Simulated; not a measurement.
# CH5Cl2InSe: results and run times by method

CH5Cl2InSe (SMILES [CH3][In-]([Cl])([Cl])[SeH2+]) has 10 atoms, and is taken here as neutral and with spin multiplicity 1. A run at the CCSD(T)/def2-SVP level (133 basis functions) took 35 s, on 4 threads of an Intel Xeon at 2.5 GHz. Every run below took under a minute.

Neighbour distances include: In–Se 2.90 Å, In–Cl 2.35 Å, In–C 2.14 Å, Se–H 1.47 Å. Single points, computed with an electronic-structure code. Settings: core potential. Hardware for each run: 4 threads of an Intel Xeon at 2.5 GHz.

| Method | Basis | Energy (hartree) | Correlation energy (hartree) | HOMO–LUMO gap (eV) | Dipole (D) | Wall time | Notes |
| --- | --- | --- | --- | --- | --- | --- | --- |
| BLYP-D4 | def2-TZVPP (283 functions) | −3553.33758 | – | 4.72 | – | 7.5 s |  |
| revPBE-D4 | def2-TZVPP (283 functions) | −3553.05412 | – | 4.80 | – | 7.5 s |  |
| B97M-V | def2-TZVPP (283 functions) | −3552.69568 | – | 5.32 | – | 25 s |  |
| r²SCAN-D4 | def2-TZVPP (283 functions) | −3553.34417 | – | 5.33 | 5.57 | 17 s | also forces |
| HSE06-D4 | def2-TZVPP (283 functions) | −3552.71955 | – | 6.18 | – | 14 s |  |
| PBE0-D4 | def2-TZVPP (283 functions) | −3552.73646 | – | 6.96 | – | 15 s |  |
| ωB97X-V | def2-TZVPP (283 functions) | −3552.97797 | – | 11.31 | – | 27 s |  |
| B2PLYP | def2-TZVPP (283 functions) | −3552.47151 | – | – | – | 24 s | 24 frozen orbitals |
| MP2 | def2-TZVPP (283 functions) | −3550.12944 | −1.13239 | – | – | 17 s | 24 frozen orbitals |
| RPA@PBE | def2-TZVPP (283 functions) | −3550.69836 | −1.77759 | – | – | 16 s | 24 frozen orbitals |
| CCSD(T) | def2-SVP (133 functions) | −3549.15079 | −0.81912 | – | – | 35 s | 24 frozen orbitals |

On like hardware and at like settings, B2PLYP/def2-TZVPP took about 3.1 times as long as BLYP-D4/def2-TZVPP, MP2/def2-TZVPP about 2.2 times and RPA@PBE/def2-TZVPP about 2.1 times. No ratio to BLYP-D4/def2-TZVPP is drawn for r²SCAN-D4/def2-TZVPP or CCSD(T)/def2-SVP, since the runs differ in settings.

The CCSD(T)/def2-SVP run was launched with `dft run in.yaml --threads 4 --pin off --events-out ev --progress --plain --max-ram 11315MiB`.

Times are wall-clock times, each measured once on a shared host, where other jobs can slow it. The program was a development build of December 2026, and later builds may differ in speed. Unless noted, its times include a search for a lower state from other starts. Results belong to these settings; their convergence is not shown here.
